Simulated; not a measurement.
# How long does CCSD(T) take for C6H7B2F?

C6H7B2F (SMILES C=CC1=CBC=CB1F) has 16 atoms, and is taken here as neutral and with spin multiplicity 3, which need not be its ground state. A run at the CCSD(T)/def2-SVP level (161 basis functions) needed 5.4 min, on 4 threads of an Arm Neoverse V1. Every run below took under ten minutes.

Neighbour distances include: B–F 1.35 Å, C–C 1.37 to 1.47 Å, B–C 1.53 to 1.55 Å, C–H 1.09 to 1.10 Å. Single points, run with an electronic-structure code. Settings: unrestricted. Hardware for each run: 4 threads of an Arm Neoverse V1.

| Method | Basis | Energy (hartree) | Correlation energy (hartree) | Wall time | Notes |
| --- | --- | --- | --- | --- | --- |
| MP2 | def2-TZVPP (377 functions) | −381.53440 | −1.30999 | 40 s | 9 frozen orbitals |
| CCSD(T) | def2-SVP (161 functions) | −380.98261 | −1.18593 | 5.4 min | 9 frozen orbitals |

No ratio is drawn from the two times, since the runs differ in settings. ⟨S²⟩ of the unrestricted determinant reaches 2.29, against 2.00 for a pure spin state.

The CCSD(T)/def2-SVP run was launched with `dft run input.yaml --threads 4 --pin off --max-ram 7830MiB --events-out events.jsonl --progress --plain --runs-dir runs`.

Each time is the wall time of a single run on a shared host, where other jobs can slow it. The program was a development build of December 2026, and later builds may differ in speed. Unless noted, its times include a search for a lower state from other starts. Results belong to these settings; their convergence is not shown here.
